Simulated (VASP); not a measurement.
# FeOCl at 2 levels of theory: results, times and hardware

The system is a crystal of composition FeOCl with a charge of +1 per cell. A run at the r²SCAN+U level (6 atoms, 6×3×6 k mesh) finished in 39 min in VASP, with 1 MPI rank on an AMD EPYC (Zen 3).

Cell: 6 atoms, space group Pmmn, edges of 3.737, 3.289 and 7.624 Å, angles of 90°, 15.62 Å³ per atom. Single point with forces, stress and populations, computed with VASP 6.6.1. Settings: plane waves to 600 eV with PAW (Cl, Fe, O); a 6×6×3 k mesh; spin-polarised. PBE+U (U = 5.09 eV on Fe) took 4.3 min with 1 MPI rank on an AMD EPYC 7R13 (Zen 3). Result: no gap, largest force 1.171 eV/Å, net moment 9.00 μB.

The forces show that the atoms are well away from equilibrium.

Another cell: 6 atoms, space group Pmmn, edges of 3.721, 7.889 and 3.275 Å, angles of 90°, 16.02 Å³ per atom. Single point with forces, stress and populations, run with VASP 6.6.1. Settings: plane waves to 660 eV with PAW (Cl, Fe, O); a 6×3×6 k mesh; spin-polarised. r²SCAN+U (U = 5.22 eV on Fe) took 39 min with 1 MPI rank on an AMD EPYC (Zen 3). Result: no gap, largest force 1.718 eV/Å.

The forces show that the atoms are well away from equilibrium. The time of r²SCAN+U includes a first step with PBE, which took 10 min.

Each step of the r²SCAN+U run was launched with `mpirun -np 1 vasp_std > vasp.out`.

Each time is the wall time of a single run on a shared host, where other jobs can slow it. The results hold for the settings shown, and need not be converged.
